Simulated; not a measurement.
# The cost of calculations on C5H6BNO

C5H6BNO (SMILES Bc1c[nH]c(C=O)c1) has 14 atoms, and is taken here as neutral and with spin multiplicity 1. A run at the CCSD(T)/def2-SVP level (142 basis functions) took 22 s, on 2 threads of an Intel Xeon 6975P-C (Granite Rapids).

Neighbour distances include: C–O 1.23 Å, C–N 1.35 to 1.39 Å, C–C 1.40 to 1.46 Å, B–C 1.53 Å. Single points, computed with an electronic-structure code. Hardware for each run: 2 threads of an Intel Xeon 6975P-C (Granite Rapids).
- MP2 (def2-TZVPP, 332 functions; 8 frozen orbitals): 14 s; energy −348.25348 hartree, correlation energy −1.31542 hartree
- CCSD(T) (def2-SVP, 142 functions; 8 frozen orbitals): 22 s; energy −347.71267 hartree, correlation energy −1.16381 hartree

No ratio is drawn from the two times, since the runs differ in settings.

Another geometry was used too. Neighbour distances include: C–O 1.21 Å, C–N 1.34 to 1.38 Å, C–C 1.38 to 1.44 Å, B–C 1.53 Å. Single point, run with an electronic-structure code. Settings: def2-SVP (142 functions); no search from other starts. r²SCAN-D4 took 1.6 s on 2 threads of an Intel Xeon 6975P-C (Granite Rapids). Result: energy −348.48783 hartree, HOMO–LUMO gap 3.69 eV.

The CCSD(T)/def2-SVP run was launched with `dft run input.yaml --threads 2 --pin off --max-ram 5220MiB --events-out events.jsonl --progress --plain --runs-dir runs`.

Each time is the wall time of a single run on a host shared with other jobs, which makes it rough. The times of the program are those of a development build of December 2026. Unless noted, its times include a search for a lower state from other starts. Results belong to these settings; their convergence is not shown here.
